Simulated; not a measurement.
# How long does CCSDT(Q) take for GaAlHS?

GaAlHS has 4 atoms, and is taken here as neutral and with spin multiplicity 2. A run at the CCSDT(Q)/cc-pVDZ level (68 basis functions) needed 9.5 min, on 1 thread of an Arm Neoverse N1.

Neighbour distances: Ga–Al 2.33 Å, Al–S 2.19 Å, S–H 1.35 Å. Single points, run with an electronic-structure code. Each run used 1 thread of an Arm Neoverse N1.

| Method | Basis | Energy (hartree) | Correlation energy (hartree) | Wall time | Notes |
| --- | --- | --- | --- | --- | --- |
| PBE | cc-pVDZ (68 functions) | −2565.43787 | – | 15 s | unrestricted |
| r²SCAN | cc-pVDZ (68 functions) | −2565.96380 | – | 54 s | unrestricted |
| HF | cc-pVDZ (68 functions) | −2563.24582 | – | 19 s | unrestricted |
| B3LYP | cc-pVDZ (68 functions) | −2566.12292 | – | 16 s | unrestricted |
| PBE0 | cc-pVDZ (68 functions) | −2565.52975 | – | 30 s | unrestricted |
| ωB97M-V | cc-pVDZ (68 functions) | −2565.89268 | – | 63 s | unrestricted |
| B2PLYP | cc-pVDZ (68 functions) | −2565.35495 | – | 20 s | 24 frozen orbitals; unrestricted |
| RPA@PBE | cc-pVDZ (68 functions) | −2563.62731 | −0.41988 | 28 s | 24 frozen orbitals; unrestricted |
| SC-NEVPT2(3,3) | STO-3G (37 functions) | −2533.84768 | – | 7.5 s | restricted open-shell; no search from other starts |
| CCSD(T) | cc-pVDZ (68 functions) | −2563.51360 | −0.26778 | 85 s | 24 frozen orbitals; unrestricted |
| CCSDT(Q) | cc-pVDZ (68 functions) | −2563.51632 | −0.27049 | 9.5 min | 24 frozen orbitals; unrestricted |

No ratio to PBE/cc-pVDZ is drawn for the higher levels, because of different settings or searches for a lower state. ⟨S²⟩ of the unrestricted determinant reaches 1.20, against 0.75 for a pure spin state. CCSDT(Q)/cc-pVDZ lies 2.72 millihartree below CCSD(T)/cc-pVDZ. The T1 diagnostic reaches 0.087, so coupled cluster is less dependable here than usual.

The CCSDT(Q)/cc-pVDZ run was launched with `dft run in.yaml --threads 1 --pin off --events-out ev --progress --plain --max-ram 2393MiB`.

Times are wall-clock times, each measured once on a host shared with other jobs, which makes it rough. The program was a development build of December 2026, and later builds may differ in speed. Unless noted, its times include a search for a lower state from other starts. The results hold for the settings shown, and need not be converged.
